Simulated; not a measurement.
# C3H13N3Si: results and run times by method

C3H13N3Si has 20 atoms, and is taken here with a charge of −1 and with spin multiplicity 2. A run at the PBE0-D4/def2-TZVPD level (382 basis functions) finished in 64 s, on 4 threads of an Intel Xeon at 2.7 GHz. Every run below took under five minutes.

Neighbour distances include: Si–N 1.73 Å, C–N 1.45 Å, Si–H 1.50 Å, N–H 1.02 Å. Single points, computed with an electronic-structure code. Settings: def2-TZVPD (382 functions); unrestricted; no search from other starts. Each one ran with 4 threads of an Intel Xeon at 2.7 GHz.
- PBE-D4 (started from an earlier run): 23 s; energy −575.54093 hartree
- revPBE-D4 (started from an earlier run): 25 s; energy −575.94538 hartree
- PBE0-D4: 64 s; energy −575.59488 hartree

No ratio to PBE-D4 is drawn for PBE0-D4, since the runs differ in settings. The highest filled level lies above zero in at least one run, where the extra charge is then held only by the finite basis.

The PBE0-D4 run was launched with `dft run in.yaml --threads 4 --pin off --events-out ev --progress --plain --max-ram 4787MiB`.

Times are wall-clock times, each measured once on a host shared with other jobs, which makes it rough. The program was a development build of December 2026, and later builds may differ in speed. Results belong to these settings; their convergence is not shown here.
